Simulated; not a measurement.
# How long does r²SCAN take for Al2SiNH7?

Al2SiNH7 (SMILES [AlH2][NH][AlH2-][SiH2+]) has 11 atoms, and is taken here as neutral and with spin multiplicity 1. A run at the r²SCAN-D4/def2-SVP level (103 basis functions) needed 1.1 s, on 2 threads of an Intel Xeon 6975P-C (Granite Rapids).

Neighbour distances include: Al–Si 2.52 Å, Al–N 1.78 to 1.84 Å, Si–H 1.49 Å, Al–H 1.54 to 1.57 Å. Single points, computed with an electronic-structure code. Hardware for each run: 2 threads of an Intel Xeon 6975P-C (Granite Rapids).

| Method | Basis | Energy (hartree) | HOMO–LUMO gap (eV) | Wall time | Notes |
| --- | --- | --- | --- | --- | --- |
| r²SCAN-D4 | def2-SVP (103 functions) | −832.86902 | 1.36 | 1.1 s | no search from other starts |
| HF | STO-3G (39 functions) | −821.40626 | – | 0.12 s |  |

No ratio is drawn from the two times, since the runs differ in settings.

The r²SCAN-D4/def2-SVP run was launched with `dft run input.yaml --threads 2 --pin off --max-ram 4350MiB --events-out events.jsonl --progress --plain --runs-dir runs`.

Each time is the wall time of a single run on a shared host, where other jobs can slow it. The times of the program are those of a development build of December 2026. Unless noted, its times include a search for a lower state from other starts. Results belong to these settings; their convergence is not shown here.
